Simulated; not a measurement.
How long does CCSDT(Q) take for GaP2H?

GaP2H has 4 atoms, and is taken here as neutral and with spin multiplicity 3, which need not be its ground state. A run at the CCSDT(Q)/cc-pVDZ level (68 basis functions) needed 2.2 min, on 1 thread of an Arm Neoverse V2. Every run below took under five minutes.

Neighbour distances: Ga–P 2.31 Å, P–P 2.10 Å, P–H 1.43 Å. Single points, run with an electronic-structure code. Each one ran with 1 thread of an Arm Neoverse V2.

Method               Basis                    Energy (hartree)  Correlation energy (hartree)  Dipole (D)  Wall time  Notes
PBE                  cc-pVDZ (68 functions)   −2607.48404       –                             –           10 s       unrestricted
B97M-V               cc-pVDZ (68 functions)   −2607.54059       –                             –           49 s       unrestricted
r²SCAN               cc-pVDZ (68 functions)   −2608.01960       –                             1.93        27 s       unrestricted; also forces
HF                   cc-pVDZ (68 functions)   −2605.24074       –                             –           7.5 s      unrestricted
B3LYP                cc-pVDZ (68 functions)   −2608.17017       –                             –           4.7 s      unrestricted
BHLYP                cc-pVDZ (68 functions)   −2608.05109       –                             –           5.5 s      unrestricted
ωB97M-V              cc-pVDZ (68 functions)   −2607.93281       –                             2.45        28 s       unrestricted; also forces
B2PLYP               cc-pVDZ (68 functions)   −2607.39918       –                             –           6.0 s      24 frozen orbitals; unrestricted
RPA@PBE              cc-pVDZ (68 functions)   −2605.67248       −0.47756                      –           18 s       24 frozen orbitals; unrestricted
FIC-NEVPT4(SD)(4,5)  STO-3G (37 functions)    −2575.50091       –                             –           20 s       restricted open-shell
CCSD(T)              def2-SVP (73 functions)  −2605.10703       −0.31446                      –           35 s       24 frozen orbitals; restricted open-shell
CCSDT(Q)             cc-pVDZ (68 functions)   −2605.55142       −0.31068                      –           2.2 min    24 frozen orbitals; unrestricted

No ratio to PBE/cc-pVDZ is drawn for the higher levels, because of different settings or searches for a lower state. The T1 diagnostic reaches 0.048, so coupled cluster is less dependable here than usual.

Another geometry was used too. Neighbour distances: Ga–P 2.31 Å, P–P 2.13 Å, P–H 1.38 Å. The geometry need not be a minimum. Single points, computed with an electronic-structure code. Settings: cc-pVDZ (68 functions). Each one ran with 1 thread of an Arm Neoverse V2.

Method  Energy (hartree)  Correlation energy (hartree)  Wall time  Notes
PBE     −2607.48257       –                             4.8 s      unrestricted
MP2     −2621.98949       −0.26319                      1.3 s      24 frozen orbitals; restricted open-shell; no search from other starts; scalar-relativistic

No cost ratio is given, since the runs differ in settings.

The CCSDT(Q)/cc-pVDZ run was launched with:
    dft run in.yaml --threads 1 --pin off --events-out ev --progress --plain --max-ram 2393MiB

Times are wall-clock times, each measured once on a host shared with other jobs, which makes it rough. The times of the program are those of a development build of December 2026. Unless noted, its times include a search for a lower state from other starts. The results hold for the settings shown, and need not be converged.
